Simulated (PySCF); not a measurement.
# C7H7BO3: results and run times by method

C7H7BO3 (SMILES O=Cc1ccc(B(O)O)cc1) has 18 atoms, and is taken here as neutral and with spin multiplicity 1. A run at the PBE0/def2-SVP level (189 basis functions) needed 15 s in PySCF, on 1 thread of an Arm Neoverse V1. Every run below took under a minute.

Neighbour distances include: C–O 1.21 Å, B–O 1.35 to 1.36 Å, C–C 1.38 to 1.47 Å, B–C 1.58 Å. NMR calculation with field gradients, computed with PySCF 2.14.0 (with in-house routines). Settings: 6-31G* (168 functions); density fitting. mPW1PW91 took 27 s on 1 thread of an Arm Neoverse V1. Result: mean C shielding 59.6 ppm, mean H shielding 25.39 ppm, HOMO–LUMO gap 5.52 eV.

The geometry is the same as above. Single point, run with PySCF 2.14.0 (with in-house routines). Settings: def2-SVP (189 functions); density fitting. PBE0 took 15 s on 1 thread of an Arm Neoverse V1. Result: energy −520.62207 hartree, HOMO–LUMO gap 5.44 eV, dipole 6.02 D.

Times are wall-clock times, each measured once on a shared host, where other jobs can slow it. Results belong to these settings; their convergence is not shown here.
